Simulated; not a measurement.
# LiIn31O48: results and run times by method

The system is a supercell of composition LiIn31O48 with a charge of −2 per cell. A run at the HSE06 level (80 atoms, 1×1×1 k mesh) finished in 11 s, on one NVIDIA H100 GPU and 4 threads of an AMD EPYC 7R13 (Zen 3), building on an earlier run. Every run below took under a minute.

Cell: 80 atoms, edges of 10.289 Å, angles of 90°, 13.61 Å³ per atom. Single points with forces, run with an electronic-structure code. Settings: a 1×1×1 k mesh; no spin polarisation. Hardware for each run: one NVIDIA H100 GPU and 4 threads of an AMD EPYC 7R13 (Zen 3).
- PBE (plane waves to 420 eV with PAW (an earlier set); started from an earlier run): 1.8 s; gap 0.81 eV, largest force 0.007 eV/Å
- r²SCAN (plane waves to 500 eV with PAW (an earlier set)): 2.6 s; gap 1.29 eV, largest force 0.333 eV/Å
- HSE06 (plane waves to 420 eV with PAW (an earlier set); started from an earlier run; also populations and analysis of states): 11 s; gap 2.30 eV, largest force 0.512 eV/Å

No ratio to PBE is drawn for r²SCAN or HSE06, since the runs differ in settings. From PBE to HSE06 the gap goes from 0.81 to 2.30 eV.

Each time is the wall time of a single run on a host shared with other jobs, which makes it rough. Other jobs may have used the GPU too. The program was a development build of December 2026, and later builds may differ in speed. Gaps lie between the cell's highest filled and lowest empty level on the k mesh. Results belong to these settings; their convergence is not shown here.
